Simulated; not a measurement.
C4H4F4O at 3 levels of theory: results, times and hardware

C4H4F4O (SMILES O=CC(F)CC(F)(F)F) has 13 atoms, and is taken here as neutral and with spin multiplicity 1. A run at the CCSD(T)/def2-SVP level (146 basis functions) needed 58 s, on 4 threads of an Arm Neoverse V1. Every run below took under a minute.

Neighbour distances: C–F 1.34 to 1.38 Å, C–O 1.20 Å, C–C 1.51 to 1.53 Å, C–H 1.10 to 1.12 Å. Single points, run with an electronic-structure code. Each one ran with 4 threads of an Arm Neoverse V1.

Method   Basis                       Energy (hartree)  Correlation energy (hartree)  Wall time  Notes
MP2      def2-TZVPP (335 functions)  −628.54995        −1.86035                      9.9 s      9 frozen orbitals
CCSD(T)  def2-SVP (146 functions)    −627.44538        −1.51976                      58 s       9 frozen orbitals

No ratio is drawn from the two times, since the runs differ in settings.

Another geometry was used too. Neighbour distances: C–F 1.34 to 1.37 Å, C–O 1.19 Å, C–C 1.52 to 1.53 Å, C–H 1.09 to 1.10 Å. Single point, run with an electronic-structure code. Settings: def2-SVP (146 functions); no search from other starts. r²SCAN-D4 took 2.0 s on 4 threads of an Arm Neoverse V1. Result: energy −628.65441 hartree.

The CCSD(T)/def2-SVP run was launched with:
    dft run input.yaml --threads 4 --pin off --max-ram 7830MiB --events-out events.jsonl --progress --plain --runs-dir runs

Each time is the wall time of a single run on a host shared with other jobs, which makes it rough. The times of the program are those of a development build of December 2026. Unless noted, its times include a search for a lower state from other starts. Results belong to these settings; their convergence is not shown here.
